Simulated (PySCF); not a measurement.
# The cost of calculations on C7H10O

C7H10O (SMILES O=CC12CCCC1C2) has 18 atoms, and is taken here as neutral and with spin multiplicity 1. An NMR calculation at the WP04/pcSseg-1 level (186 basis functions) finished in 27 s in PySCF, on 1 thread of an Arm Neoverse V2. Every run below took under a minute.

Neighbour distances: C–O 1.20 Å, C–C 1.46 to 1.54 Å, C–H 1.08 to 1.11 Å. NMR calculations, computed with PySCF 2.14.0 (with in-house routines). Settings: pcSseg-1 (186 functions); density fitting; continuum solvent, water. Each run used 1 thread of an Arm Neoverse V2.

| Method | Mean C shielding (ppm) | Mean H shielding (ppm) | HOMO–LUMO gap (eV) | Wall time |
| --- | --- | --- | --- | --- |
| BLYP | 114.1 | 29.13 | 4.22 | 21 s |
| WP04 | 111.7 | 29.42 | 5.74 | 27 s |

With matching settings and hardware, WP04 took about 1.2 times as long as BLYP.

Each time is the wall time of a single run on a shared host, where other jobs can slow it. The results hold for the settings shown, and need not be converged.
